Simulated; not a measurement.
# What PBE and r²SCAN cost for ZrBr

The system is a crystal of composition ZrBr. A run at the r²SCAN level (2 atoms, 5×5×5 k mesh) finished in 3.3 s, on 1 thread of an Arm Neoverse V1.

Starting cell: 2 atoms, space group Fm-3m, edges of 3.885 Å, angles of 60°, 20.73 Å³ per atom. Relaxation of cell and atoms, run with an electronic-structure code. Further output: fields on a grid. Settings: plane waves to 420 eV with PAW; an 18×18×18 k mesh; no spin polarisation. PBE took 20 s on 1 thread of an Intel Xeon 6975P-C (Granite Rapids). Result: relaxed volume 21.73 Å³/atom, no gap.

Another cell: 2 atoms, space group Fm-3m, edges of 4.091 Å, angles of 60°, 24.21 Å³ per atom. Single point with forces, stress and fields on a grid, computed with an electronic-structure code. Settings: plane waves to 500 eV with PAW; a 5×5×5 k mesh; no spin polarisation. r²SCAN took 3.3 s on 1 thread of an Arm Neoverse V1. Result: no gap, pressure −7.3 GPa.

The r²SCAN run was launched with `dft run input.yaml --threads 1 --pin off --max-ram 2560MiB --backend cpu --events-out ev --progress --plain --runs-dir out`.

Each time is the wall time of a single run on a host shared with other jobs, which makes it rough. The program was a development build of December 2026, and later builds may differ in speed. Results belong to these settings; their convergence is not shown here.
